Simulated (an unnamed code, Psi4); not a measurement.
How long does CCSD(T) take for CH3F2Sc?

CH3F2Sc (SMILES [CH3][Sc]([F])[F]) has 7 atoms, and is taken here as neutral and with spin multiplicity 1. A run at the CCSD(T)/def2-TZVPP level (199 basis functions) finished in 69 s in the unnamed code, on 4 threads of an Arm Neoverse V2.

Neighbour distances: Sc–F 1.84 Å, Sc–C 2.18 Å, C–H 1.10 Å. Single points, run with the unnamed code. Hardware for each run: 4 threads of an Arm Neoverse V2.

Method      Basis                       Energy (hartree)  Correlation energy (hartree)  HOMO–LUMO gap (eV)  Dipole (D)  Wall time  Notes
LDA         def2-TZVPP (199 functions)  −996.98867        –                             2.80                –           1.4 s
revPBE-D4   def2-TZVPP (199 functions)  −1000.41137       –                             2.91                –           2.0 s
B97M-V      def2-TZVPP (199 functions)  −1000.31205       –                             3.34                –           7.0 s
r²SCAN-D4   def2-TZVPP (199 functions)  −1000.44224       –                             3.47                0.79        3.5 s      also forces
HSE06-D4    def2-TZVPP (199 functions)  −1000.12933       –                             4.37                –           2.1 s
PBE0-D4     def2-TZVPP (199 functions)  −1000.14863       –                             5.15                –           1.9 s
r²SCANh-D4  def2-TZVPP (199 functions)  −1000.42111       –                             4.31                –           3.3 s
B2PLYP      def2-TZVPP (199 functions)  −1000.27795       –                             –                   –           3.6 s      8 frozen orbitals
MP2         def2-QZVPP (354 functions)  −999.64751        −1.08635                      –                   –           8.5 s      8 frozen orbitals
RPA@PBE     def2-TZVPP (199 functions)  −999.98391        −1.53204                      –                   –           4.3 s      8 frozen orbitals
CCSD(T)     def2-TZVPP (199 functions)  −999.57669        −1.04052                      –                   –           69 s       8 frozen orbitals

On like hardware and at like settings, B2PLYP/def2-TZVPP took about 2.6 times as long as LDA/def2-TZVPP, RPA@PBE/def2-TZVPP about 3.1 times and CCSD(T)/def2-TZVPP about 49 times. No ratio to LDA/def2-TZVPP is drawn for r²SCAN-D4/def2-TZVPP or MP2/def2-QZVPP, since the runs differ in settings.

Neighbour distances: Sc–F 1.84 Å, Sc–C 2.18 Å, C–H 1.10 Å. Single points, computed with Psi4 1.11. Settings: density fitting. Hardware for each run: 2 threads of an Intel Xeon Platinum 8259CL (Cascade Lake).

Method     Basis                       Energy (hartree)  Correlation energy (hartree)  HOMO–LUMO gap (eV)  Dipole (D)  Notes
PBE-D4     def2-TZVPP (199 functions)  −1000.11849       –                             2.84                0.84
r²SCAN-D4  def2-TZVPP (199 functions)  −1000.44215       –                             3.47                0.89
B3LYP-D4   def2-TZVPP (199 functions)  −1000.60915       –                             4.48                0.92
MP2        def2-QZVPP (354 functions)  −999.64721        −1.08612                      –                   –           8 frozen orbitals; density fitting for correlation
CCSD(T)    def2-TZVPP (199 functions)  −999.57714        −1.04104                      –                   –           8 frozen orbitals; density fitting for correlation

No ratio to PBE-D4/def2-TZVPP is drawn for the higher levels, since the runs differ in settings.

The CCSD(T)/def2-TZVPP (unnamed code) run was launched with:
    dft run in.yaml --threads 4 --pin off --events-out ev --progress --plain --max-ram 10444MiB

Each time is the wall time of a single run on a host shared with other jobs, which makes it rough. The times of the unnamed code are those of a development build of December 2026. Unless noted, its times include a search for a lower state from other starts. The results hold for the settings shown, and need not be converged.
